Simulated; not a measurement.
# C2CuF6 at 3 levels of theory: results, times and hardware

C2CuF6 has 9 atoms, and is taken here as neutral and with spin multiplicity 2. A run at the PBE0-D4/def2-TZVPD level (362 basis functions) took 19 s, on 4 threads of an AMD EPYC 7R43 (Zen 3).

Neighbour distances: Cu–C 1.94 Å, C–F 1.41 Å. Single points, run with an electronic-structure code. Settings: def2-TZVPD (362 functions); unrestricted; no search from other starts. Each run used 4 threads of an AMD EPYC 7R43 (Zen 3).
- PBE-D4 (started from an earlier run): 8.0 s; energy −2315.17228 hartree
- BHLYP-D4 (started from an earlier run): 25 s; energy −2315.70596 hartree
- PBE0-D4: 19 s; energy −2315.13850 hartree

No ratio to PBE-D4 is drawn for BHLYP-D4 or PBE0-D4, because of different settings or a start from an earlier run.

The PBE0-D4 run was launched with `dft run in.yaml --threads 4 --pin off --events-out ev --progress --plain --max-ram 4787MiB`.

Each time is the wall time of a single run on a shared host, where other jobs can slow it. The times of the program are those of a development build of December 2026. The results hold for the settings shown, and need not be converged.
